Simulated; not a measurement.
La2CrO4 at 2 levels of theory: results, times and hardware

The system is a crystal of composition La2CrO4. A run at the r²SCAN level (7 atoms, 12×12×12 k mesh) took 2.5 min, on 1 thread of an Intel Xeon 6975P-C (Granite Rapids). Every run below took under five minutes.

Cell: 7 atoms, space group I4/mmm, edges of 6.956 Å, angles of 146.1°, 146.1° and 48.7°, 14.87 Å³ per atom. Single points with populations, run with an electronic-structure code. Settings: a 12×12×12 k mesh; spin-polarised. Each one ran with 1 thread of an Intel Xeon 6975P-C (Granite Rapids).

Method  Basis        Gap (eV)  Pressure (GPa)  Largest force (eV/Å)  Net moment (μB)  Wall time  Notes
PBE     PAW, 420 eV  0.39      –               –                     4.00             42 s       started from an earlier run; also analysis of states
r²SCAN  PAW, 500 eV  1.34      −1.4            0.098                 4.00             2.5 min    also forces and stress

No cost ratio is given, since the runs differ in settings.

The r²SCAN run was launched with:
    dft run input.yaml --threads 1 --pin off --max-ram 2560MiB --backend cpu --events-out ev --progress --plain --runs-dir out

Times are wall-clock times, each measured once on a host shared with other jobs, which makes it rough. The program was a development build of December 2026, and later builds may differ in speed. With spin, its times can include a search for a lower state. Gaps are read on the k mesh, which can miss the band edges. Some runs may not have reached the lowest state. The results hold for the settings shown, and need not be converged.
